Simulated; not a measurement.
# GaAlSiNH3: results and run times by method

GaAlSiNH3 has 7 atoms, and is taken here as neutral and with spin multiplicity 1. A run at the r²SCAN-D4/def2-SVP level (97 basis functions) took 2.9 s, on 1 thread of an Intel Xeon Platinum 8259CL (Cascade Lake).

Neighbour distances: Ga–N 1.96 Å, Al–Si 2.52 Å, Si–N 1.60 Å, Al–H 1.59 Å. Single points, computed with an electronic-structure code. Each run used 1 thread of an Intel Xeon Platinum 8259CL (Cascade Lake).

| Method | Basis | Energy (hartree) | Wall time | Notes |
| --- | --- | --- | --- | --- |
| r²SCAN-D4 | def2-SVP (97 functions) | −2512.74905 | 2.9 s | no search from other starts |
| HF | STO-3G (44 functions) | −2480.87033 | 12 s |  |

No cost ratio is given, since the runs differ in settings.

The r²SCAN-D4/def2-SVP run was launched with `dft run input.yaml --threads 1 --pin off --max-ram 2610MiB --events-out events.jsonl --progress --plain --runs-dir runs`.

Each time is the wall time of a single run on a host shared with other jobs, which makes it rough. The times of the program are those of a development build of December 2026. Unless noted, its times include a search for a lower state from other starts. The results hold for the settings shown, and need not be converged.
